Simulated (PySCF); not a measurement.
# How long does B3LYP take for C3H8Cl?

C3H8Cl (SMILES CCC[ClH+]) has 12 atoms, and is taken here with a charge of +1 and with spin multiplicity 1. A run at the B3LYP-D3(BJ)/def2-TZVP level (178 basis functions) finished in 6.7 s in PySCF, on 1 thread of an Arm Neoverse V1. Every run below took under a minute.

Neighbour distances: C–Cl 1.96 Å, C–C 1.49 to 1.52 Å, Cl–H 1.31 Å, C–H 1.10 to 1.11 Å. Single points, run with PySCF 2.14.0 (with in-house routines). Settings: def2-TZVP (178 functions); density fitting. Each one ran with 1 thread of an Arm Neoverse V1.

| Method | Energy (hartree) | HOMO–LUMO gap (eV) | Wall time |
| --- | --- | --- | --- |
| BLYP-D3(BJ) | −579.00650 | 5.51 | 13 s |
| PBE-D3(BJ) | −578.71460 | 5.44 | 13 s |
| r²SCAN-D3(BJ) | −578.95943 | 6.04 | 22 s |
| HF | −577.50555 | 15.93 | 1.9 s |
| B3LYP-D3(BJ) | −579.10208 | 7.53 | 6.7 s |
| HSE06 | −578.79199 | 7.20 | 16 s |
| PBE0-D3(BJ) | −578.77155 | 7.99 | 5.8 s |

On like hardware and at like settings, PBE0-D3(BJ) took about 0.43 times as long as PBE-D3(BJ). A ratio under one can come from fewer iterations or a quieter host. No ratio to PBE-D3(BJ) is drawn for r²SCAN-D3(BJ), since the runs differ in settings.

Each time is the wall time of a single run on a shared host, where other jobs can slow it. The results hold for the settings shown, and need not be converged.
